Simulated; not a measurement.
# The cost of calculations on CuI

The system is a slab of composition CuI. A run at the HSE06 level (2 atoms, 6×6×1 k mesh) needed 28 s, on one NVIDIA H100 GPU and 2 threads of an AMD EPYC 7R13 (Zen 3).

Cell: 2 atoms, edges of 4.341, 4.341 and 24.600 Å, angles of 90°, 90° and 120°. Single points with forces, stress and bands on a path, computed with an electronic-structure code. Settings: no spin polarisation.

| Method | Basis | k mesh | Gap (eV) | Wall time | Hardware | Notes |
| --- | --- | --- | --- | --- | --- | --- |
| PBE | PAW, 420 eV | 12×12×1 | 1.47 | 12 s | 2 threads, AMD EPYC 7R13 (Zen 3) |  |
| r²SCAN | PAW, 500 eV | 12×12×1 | 1.92 | 19 s | 2 threads, AMD EPYC 7R13 (Zen 3) |  |
| HF | PAW, 420 eV | 6×6×1 | 8.79 | 23 s | 1 × NVIDIA H100 + 2 threads, AMD EPYC 7R13 (Zen 3) |  |
| HSE06 | PAW, 420 eV | 6×6×1 | 2.99 | 28 s | 1 × NVIDIA H100 + 2 threads, AMD EPYC 7R13 (Zen 3) | also fields on a grid |
| PBE0 | PAW, 420 eV | 6×6×1 | 3.69 | 26 s | 1 × NVIDIA H100 + 2 threads, AMD EPYC 7R13 (Zen 3) | also fields on a grid |

No ratio to PBE is drawn for r²SCAN, HSE06 or PBE0, since the runs differ in hardware or settings.

Another structure of this composition, at the start: 2 atoms, edges of 4.378, 4.378 and 24.600 Å, angles of 90°, 90° and 120°. Relaxations of the atoms and part of the cell, computed with an electronic-structure code. Settings: a 6×6×1 k mesh; no spin polarisation. Hardware for each run: one NVIDIA H100 GPU and 2 threads of an AMD EPYC 7R13 (Zen 3).

| Method | Basis | Gap (eV) | Wall time |
| --- | --- | --- | --- |
| PBEsol | PAW, 420 eV | 1.51 | 8.2 s |
| r²SCAN | PAW, 500 eV | 1.92 | 13 s |

No cost ratio is given, since the runs differ in settings.

Starting cell: 2 atoms, edges of 4.341, 4.341 and 24.600 Å, angles of 90°, 90° and 120°. Relaxation of the atoms and part of the cell, computed with an electronic-structure code. Settings: plane waves to 420 eV with PAW; a 6×6×1 k mesh; no spin polarisation. HSE06 took 68 s on one NVIDIA H100 GPU and 2 threads of an AMD EPYC 7R13 (Zen 3). Result: gap 2.94 eV.

The r²SCAN (single point) run was launched with `dft run input.yaml --threads 2 --pin off --max-ram 20275MiB --backend cpu --events-out ev --progress --plain --runs-dir out`.

Times are wall-clock times, each measured once on a shared host, where other jobs can slow it. Other jobs may have used the GPU too. The times of the program are those of a development build of December 2026. Gaps lie between the cell's highest filled and lowest empty level on the k mesh. Results belong to these settings; their convergence is not shown here.
